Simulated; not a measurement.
# C6H6O2S at 2 levels of theory: results, times and hardware

C6H6O2S (SMILES CSc1ccoc1C=O) has 15 atoms, and is taken here as neutral and with spin multiplicity 1. A run at the r²SCAN-D4/def2-SVP level (160 basis functions) needed 2.0 s, on 4 threads of an Arm Neoverse V2. Every run below took under ten seconds.

Neighbour distances: C–S 1.74 to 1.82 Å, C–O 1.21 to 1.36 Å, C–C 1.37 to 1.44 Å, C–H 1.07 to 1.11 Å. Single points, computed with an electronic-structure code. Each run used 4 threads of an Arm Neoverse V2.
- r²SCAN-D4 (def2-SVP, 160 functions; no search from other starts): 2.0 s; energy −780.21254 hartree
- HF (STO-3G, 55 functions): 0.26 s; energy −768.73874 hartree

No cost ratio is given, since the runs differ in settings.

The r²SCAN-D4/def2-SVP run was launched with `dft run input.yaml --threads 4 --pin off --max-ram 7830MiB --events-out events.jsonl --progress --plain --runs-dir runs`.

Times are wall-clock times, each measured once on a host shared with other jobs, which makes it rough. The program was a development build of December 2026, and later builds may differ in speed. Unless noted, its times include a search for a lower state from other starts. The results hold for the settings shown, and need not be converged.
